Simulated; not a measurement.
# Timings for GaBNH: PBE, CCSDT(Q) and more

GaBNH has 4 atoms, and is taken here as neutral and with spin multiplicity 3, which need not be its ground state. A run at the CCSDT(Q)/cc-pVDZ level (60 basis functions) took 53 s, on 1 thread of an AMD EPYC 7B13 (Zen 3).

Neighbour distances: Ga–N 1.83 Å, B–N 1.26 Å, Ga–H 1.60 Å. Single points, run with an electronic-structure code. Settings: unrestricted. Each one ran with 1 thread of an AMD EPYC 7B13 (Zen 3).

| Method | Basis | Energy (hartree) | Correlation energy (hartree) | Dipole (D) | Wall time | Notes |
| --- | --- | --- | --- | --- | --- | --- |
| PBE | cc-pVDZ (60 functions) | −2004.52700 | – | – | 1.6 s |  |
| revPBE | cc-pVDZ (60 functions) | −2004.76512 | – | – | 1.7 s |  |
| r²SCAN | cc-pVDZ (60 functions) | −2004.87063 | – | 0.36 | 3.8 s | also forces |
| HF | cc-pVDZ (60 functions) | −2002.86977 | – | – | 1.7 s |  |
| B3LYP | cc-pVDZ (60 functions) | −2004.97807 | – | – | 3.1 s |  |
| HSE06 | cc-pVDZ (60 functions) | −2004.56628 | – | – | 2.5 s |  |
| ωB97M-V | cc-pVDZ (60 functions) | −2004.79129 | – | 0.41 | 10 s | also forces |
| B2PLYP | cc-pVDZ (60 functions) | −2004.43004 | – | – | 4.6 s | 16 frozen orbitals |
| MP2 | 6-31G (49 functions) | −2002.94424 | −0.39763 | – | 3.1 s | no frozen orbitals; also forces |
| RPA@PBE | cc-pVDZ (60 functions) | −2003.27165 | −0.44435 | – | 2.4 s | 16 frozen orbitals |
| CCSD(T) | cc-pVDZ (60 functions) | −2003.15761 | −0.28784 | – | 13 s | 16 frozen orbitals; also forces |
| CCSDT(Q) | cc-pVDZ (60 functions) | −2003.16003 | −0.29025 | – | 53 s | 16 frozen orbitals |

No ratio to PBE/cc-pVDZ is drawn for the higher levels, because of different settings or searches for a lower state. CCSDT(Q)/cc-pVDZ lies 2.42 millihartree below CCSD(T)/cc-pVDZ.

The CCSDT(Q)/cc-pVDZ run was launched with `dft run in.yaml --threads 1 --pin off --events-out ev --progress --plain --max-ram 2393MiB`.

Each time is the wall time of a single run on a host shared with other jobs, which makes it rough. The times of the program are those of a development build of December 2026. Unless noted, its times include a search for a lower state from other starts. The results hold for the settings shown, and need not be converged.
